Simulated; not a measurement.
# How long does CCSD(T) take for C4H7BrF2?

C4H7BrF2 (SMILES CCCC(F)(F)Br) has 14 atoms, and is taken here as neutral and with spin multiplicity 1. A run at the CCSD(T)/def2-SVP level (151 basis functions) took 46 s, on 4 threads of an Arm Neoverse V2.

Neighbour distances: C–Br 1.98 Å, C–F 1.34 Å, C–C 1.51 to 1.53 Å, C–H 1.10 Å. Single points, computed with an electronic-structure code. Each one ran with 4 threads of an Arm Neoverse V2.
- MP2 (def2-TZVPP, 332 functions; 15 frozen orbitals): 8.1 s; energy −2928.45334 hartree, correlation energy −1.46130 hartree
- CCSD(T) (def2-SVP, 151 functions; 15 frozen orbitals): 46 s; energy −2927.50098 hartree, correlation energy −1.24692 hartree

No ratio is drawn from the two times, since the runs differ in settings.

Another geometry was used too. Neighbour distances: C–Br 1.98 Å, C–F 1.34 Å, C–C 1.51 to 1.53 Å, C–H 1.09 Å. Single point, run with an electronic-structure code. Settings: def2-SVP (151 functions); no search from other starts. r²SCAN-D4 took 1.6 s on 4 threads of an Arm Neoverse V2. Result: energy −2929.72486 hartree.

The CCSD(T)/def2-SVP run was launched with `dft run input.yaml --threads 4 --pin off --max-ram 7830MiB --events-out events.jsonl --progress --plain --runs-dir runs`.

Each time is the wall time of a single run on a host shared with other jobs, which makes it rough. The program was a development build of December 2026, and later builds may differ in speed. Unless noted, its times include a search for a lower state from other starts. The results hold for the settings shown, and need not be converged.
